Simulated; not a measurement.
What PBE and CCSD(T) cost for TaSiH4O4Cl5

TaSiH4O4Cl5 has 15 atoms, and is taken here as neutral and with spin multiplicity 1. A run at the CCSD(T)/def2-TZVPP level took 71 s, on one NVIDIA H100 GPU and 4 threads of an AMD EPYC 7R13 (Zen 3). Every run below took under five minutes.

Neighbour distances include: Ta–Cl 2.30 to 2.86 Å, Ta–Si 3.06 Å, Ta–O 2.11 to 2.31 Å, Si–O 1.62 to 1.69 Å. The geometry comes from a search for a transition state. Single points, run with an electronic-structure code. Settings: def2-TZVPP; core potential. Each one ran with one NVIDIA H100 GPU and 4 threads of an AMD EPYC 7R13 (Zen 3).

Method     Energy (hartree)  Dipole (D)  Wall time  Notes
LDA        −2940.78163       5.24        7.6 s      also forces
PBE-D4     −2950.22805       5.25        5.3 s      also forces
B97M-V     −2950.83030       5.40        9.0 s      also forces
r²SCAN-D4  −2951.31075       5.44        6.8 s      also forces
B3LYP-D4   −2951.70890       5.32        7.0 s      also forces
PBE0-D4    −2950.38131       5.38        6.0 s      also forces
ωB97M-V    −2951.28223       5.41        11 s       also forces
B2PLYP     −2950.49894       –           7.5 s
MP2        −2947.76773       –           5.8 s
CCSD(T)    −2947.92214       –           71 s

No ratio to PBE-D4 is drawn for the higher levels, because of different settings or a GPU on a shared host.

Each time is the wall time of a single run on a host shared with other jobs, which makes it rough. Other jobs may have used the GPU too. The program was a development build of December 2026, and later builds may differ in speed. Unless noted, its times include a search for a lower state from other starts. Results belong to these settings; their convergence is not shown here.
